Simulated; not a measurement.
# C2H5BOSi at 11 levels of theory: results, times and hardware

C2H5BOSi (SMILES BO[SiH2]C#C) has 10 atoms, and is taken here as neutral and with spin multiplicity 1. A run at the CCSD(T)/def2-TZVPP level (236 basis functions) needed 4.0 min, on 2 threads of an Intel Xeon Platinum 8488C (Sapphire Rapids). Every run below took under five minutes.

Neighbour distances include: Si–O 1.65 Å, Si–C 1.82 Å, B–O 1.35 Å, C–C 1.21 Å. Single points, run with an electronic-structure code. Each run used 2 threads of an Intel Xeon Platinum 8488C (Sapphire Rapids).

| Method | Basis | Energy (hartree) | Correlation energy (hartree) | HOMO–LUMO gap (eV) | Dipole (D) | Wall time | Notes |
| --- | --- | --- | --- | --- | --- | --- | --- |
| BLYP-D4 | def2-TZVPP (236 functions) | −468.83256 | – | 5.34 | – | 2.4 s |  |
| revPBE-D4 | def2-TZVPP (236 functions) | −468.77261 | – | 5.33 | – | 2.1 s |  |
| B97M-V | def2-TZVPP (236 functions) | −468.79027 | – | 5.95 | – | 8.5 s |  |
| r²SCAN-D4 | def2-TZVPP (236 functions) | −468.74317 | – | 5.93 | 1.33 | 4.5 s | also forces |
| HSE06-D4 | def2-TZVPP (236 functions) | −468.51801 | – | 6.89 | – | 3.4 s |  |
| PBE0-D4 | def2-TZVPP (236 functions) | −468.53491 | – | 7.68 | – | 2.9 s |  |
| ωB97X-V | def2-TZVPP (236 functions) | −468.77271 | – | 12.25 | – | 8.0 s |  |
| PBE-QIDH | def2-TZVPP (236 functions) | −468.42137 | – | – | – | 6.5 s | 9 frozen orbitals |
| MP2 | def2-QZVPP (448 functions) | −468.06258 | −0.80420 | – | – | 23 s | 9 frozen orbitals |
| RPA@PBE | def2-TZVPP (236 functions) | −468.43612 | −1.25162 | – | – | 5.5 s | 9 frozen orbitals |
| CCSD(T) | def2-TZVPP (236 functions) | −468.06109 | −0.82039 | – | – | 4.0 min | 9 frozen orbitals |

On like hardware and at like settings, PBE-QIDH/def2-TZVPP took about 2.7 times as long as BLYP-D4/def2-TZVPP, RPA@PBE/def2-TZVPP about 2.3 times and CCSD(T)/def2-TZVPP about 99 times. No ratio to BLYP-D4/def2-TZVPP is drawn for r²SCAN-D4/def2-TZVPP or MP2/def2-QZVPP, since the runs differ in settings.

The CCSD(T)/def2-TZVPP run was launched with `dft run in.yaml --threads 2 --pin off --events-out ev --progress --plain --max-ram 4352MiB`.

Times are wall-clock times, each measured once on a host shared with other jobs, which makes it rough. The program was a development build of December 2026, and later builds may differ in speed. Unless noted, its times include a search for a lower state from other starts. Results belong to these settings; their convergence is not shown here.
